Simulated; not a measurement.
# What r²SCAN and CCSD(T) cost for CLiSSn

CLiSSn (SMILES [Li][C]1=[Sn]=[S+]1) has 4 atoms, and is taken here with a charge of +1 and with spin multiplicity 1. A run at the CCSD(T)/def2-TZVPP level (142 basis functions) took 25 s, on 2 threads of an Arm Neoverse V2.

Neighbour distances: Sn–S 2.49 Å, Sn–C 2.28 Å, C–S 1.65 Å, Li–C 2.01 Å. Single points, computed with an electronic-structure code. Settings: core potential. Hardware for each run: 2 threads of an Arm Neoverse V2.
- PBE0 (def2-TZVPD, 156 functions; also forces): 4.2 s; energy −657.70353 hartree, HOMO–LUMO gap 3.02 eV
- CCSD(T) (def2-TZVPP, 142 functions; 10 frozen orbitals): 25 s; energy −656.68925 hartree, correlation energy −0.68826 hartree

No ratio is drawn from the two times, since the runs differ in settings.

Another geometry was used too. Neighbour distances: Sn–S 2.44 Å, Sn–C 2.23 Å, C–S 1.68 Å, Li–C 2.03 Å. Single point, run with an electronic-structure code. Settings: def2-SVP (67 functions); no search from other starts; core potential. r²SCAN-D4 took 1.1 s on 2 threads of an Arm Neoverse V2. Result: energy −657.73142 hartree.

The CCSD(T)/def2-TZVPP run was launched with `dft run input.yaml --threads 2 --pin off --max-ram 4350MiB --events-out events.jsonl --progress --plain --runs-dir runs`.

Times are wall-clock times, each measured once on a shared host, where other jobs can slow it. The program was a development build of December 2026, and later builds may differ in speed. Unless noted, its times include a search for a lower state from other starts. Results belong to these settings; their convergence is not shown here.
